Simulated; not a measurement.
# Sn9H16 at 3 levels of theory: results, times and hardware

Sn9H16 has 25 atoms, and is taken here with a charge of +1 and with spin multiplicity 2. A run at the PBE0-D4/def2-TZVP level (546 basis functions) took 32 s, on one NVIDIA H100 GPU and 2 threads of an AMD EPYC 7R13 (Zen 3). Every run below took under a minute.

Neighbour distances: Sn–Sn 2.81 to 2.82 Å, Sn–H 1.73 to 1.74 Å. Single points, computed with an electronic-structure code. Settings: def2-TZVP (546 functions); unrestricted; no search from other starts; density fitting; core potential. Each run used one NVIDIA H100 GPU and 2 threads of an AMD EPYC 7R13 (Zen 3).
- PBE-D4 (started from an earlier run): 24 s; energy −1938.12882 hartree
- B97M-V (started from an earlier run): 40 s; energy −1938.15323 hartree
- PBE0-D4: 32 s; energy −1938.22433 hartree

No ratio to PBE-D4 is drawn for B97M-V or PBE0-D4, because of different settings or a start from an earlier run. A busy host probably lengthened the runs of PBE-D4 and PBE0-D4.

The PBE0-D4 run was launched with `dft run in.yaml --threads 2 --pin off --events-out ev --progress --plain --max-ram 32768MiB --backend cuda --devices 0, --max-vram 18GiB`.

Times are wall-clock times, each measured once on a shared host, where other jobs can slow it. Other jobs may have used the GPU too. The program was a development build of December 2026, and later builds may differ in speed. The results hold for the settings shown, and need not be converged.
